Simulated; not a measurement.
What PBE and RPA@PBE cost for Al7As7

Al7As7 has 14 atoms, and is taken here as neutral and with spin multiplicity 1. A run at the RPA@PBE/def2-SVP level (350 basis functions) finished in 13 s, on one NVIDIA H100 GPU and 2 threads of an AMD EPYC 7R13 (Zen 3), building on an earlier run.

Neighbour distances: As–As 2.65 Å, Al–As 2.35 to 2.56 Å, Al–Al 2.64 to 2.90 Å. Single points, run with an electronic-structure code. Settings: no search from other starts.

Method     Basis                      Energy (hartree)  Correlation energy (hartree)  HOMO–LUMO gap (eV)  Dipole (D)  Wall time  Hardware                                            Notes
PBE-D4     def2-SVP (350 functions)   −17342.93664      –                             0.88                –           15 s       1 × NVIDIA H100 + 2 threads, AMD EPYC 7R13 (Zen 3)  started from an earlier run
r²SCAN-D4  def2-TZVP (595 functions)  −17348.45127      –                             0.97                1.56        9.0 s      1 × NVIDIA H100 + 2 threads, AMD EPYC 7R13 (Zen 3)  density fitting; started from an earlier run; also forces
HF         STO-3G (189 functions)     −17138.40884      –                             7.12                –           22 s       2 threads, AMD EPYC 7R13 (Zen 3)
B3LYP-D4   6-31G (280 functions)      −17346.27864      –                             1.71                –           12 s       1 × NVIDIA H100 + 2 threads, AMD EPYC 7R13 (Zen 3)
PBE0-D4    def2-SVP (350 functions)   −17343.52083      –                             1.97                –           12 s       1 × NVIDIA H100 + 2 threads, AMD EPYC 7R13 (Zen 3)  started from an earlier run
MP2        def2-SVP (350 functions)   −17332.73895      −2.07787                      –                   –           12 s       1 × NVIDIA H100 + 2 threads, AMD EPYC 7R13 (Zen 3)  98 frozen orbitals; started from an earlier run
RPA@PBE    def2-SVP (350 functions)   −17333.48280      −3.01414                      –                   –           13 s       1 × NVIDIA H100 + 2 threads, AMD EPYC 7R13 (Zen 3)  98 frozen orbitals; started from an earlier run

No ratio to PBE-D4/def2-SVP is drawn for the higher levels, because of different settings or a start from an earlier run. A busy host probably lengthened the runs of PBE-D4/def2-SVP and MP2/def2-SVP.

The RPA@PBE/def2-SVP run was launched with:
    dft run in.yaml --threads 2 --pin off --events-out ev --progress --plain --max-ram 32768MiB --backend cuda --devices 0, --max-vram 18GiB

Times are wall-clock times, each measured once on a host shared with other jobs, which makes it rough. Other jobs may have used the GPU too. The times of the program are those of a development build of December 2026. The results hold for the settings shown, and need not be converged.
